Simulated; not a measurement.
# Timings for C4H9BO: r²SCAN, CCSD(T) and more

C4H9BO (SMILES BC(C=O)CC) has 15 atoms, and is taken here as neutral and with spin multiplicity 1. A run at the CCSD(T)/def2-SVP level (129 basis functions) needed 63 s, on 2 threads of an Intel Xeon at 2.5 GHz (Skylake/Cascade Lake). Every run below took under five minutes.

Neighbour distances include: C–O 1.21 Å, C–C 1.51 to 1.53 Å, B–C 1.56 Å, C–H 1.11 to 1.14 Å. Single points, computed with an electronic-structure code. Each one ran with 2 threads of an Intel Xeon at 2.5 GHz (Skylake/Cascade Lake).

| Method | Basis | Energy (hartree) | Correlation energy (hartree) | Wall time | Notes |
| --- | --- | --- | --- | --- | --- |
| MP2 | def2-TZVPP (312 functions) | −257.33647 | −1.01120 | 36 s | 6 frozen orbitals |
| CCSD(T) | def2-SVP (129 functions) | −256.95454 | −0.91643 | 63 s | 6 frozen orbitals |

No ratio is drawn from the two times, since the runs differ in settings.

Another geometry was used too. Neighbour distances include: C–O 1.20 Å, C–C 1.50 to 1.53 Å, B–C 1.58 Å, C–H 1.09 to 1.11 Å. Single point, computed with an electronic-structure code. Settings: def2-SVP (129 functions); no search from other starts. r²SCAN-D4 took 6.6 s on 2 threads of an Intel Xeon at 2.5 GHz (Skylake/Cascade Lake). Result: energy −257.52981 hartree, HOMO–LUMO gap 3.54 eV.

The CCSD(T)/def2-SVP run was launched with `dft run input.yaml --threads 2 --pin off --max-ram 5220MiB --events-out events.jsonl --progress --plain --runs-dir runs`.

Times are wall-clock times, each measured once on a host shared with other jobs, which makes it rough. The times of the program are those of a development build of December 2026. Unless noted, its times include a search for a lower state from other starts. Results belong to these settings; their convergence is not shown here.
